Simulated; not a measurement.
# The cost of calculations on C2H4OSi

C2H4OSi has 8 atoms, and is taken here as neutral and with spin multiplicity 1. A run at the CCSD(T)/def2-TZVPP level (191 basis functions) finished in 23 s, on 2 threads of an Intel Xeon 6975P-C (Granite Rapids). Every run below took under a minute.

Neighbour distances include: Si–C 1.78 to 1.89 Å, C–O 1.47 Å, Si–H 1.48 Å, O–H 0.96 Å. Single points, run with an electronic-structure code. Settings: def2-TZVPP (191 functions). Hardware for each run: 2 threads of an Intel Xeon 6975P-C (Granite Rapids).

| Method | Energy (hartree) | Correlation energy (hartree) | HOMO–LUMO gap (eV) | Wall time | Notes |
| --- | --- | --- | --- | --- | --- |
| PBE-D4 | −442.84954 | – | – | 1.4 s |  |
| r²SCAN-D4 | −443.05798 | – | – | 2.5 s |  |
| B3LYP-D4 | −443.20198 | – | – | 2.1 s |  |
| PBE0-D4 | −442.87220 | – | 4.86 | 2.4 s |  |
| ωB97M-V | −443.09077 | – | – | 5.5 s |  |
| CCSD(T) | −442.42452 | −0.74730 | – | 23 s | 8 frozen orbitals |

At the same numerical settings on the same kind of machine, r²SCAN-D4 took about 1.8 times as long as PBE-D4, ωB97M-V about 3.9 times and CCSD(T) about 16 times.

The CCSD(T) run was launched with `dft run in.yaml --threads 2 --pin off --events-out ev --progress --plain --max-ram 4352MiB`.

Times are wall-clock times, each measured once on a host shared with other jobs, which makes it rough. The times of the program are those of a development build of December 2026. Unless noted, its times include a search for a lower state from other starts. Results belong to these settings; their convergence is not shown here.
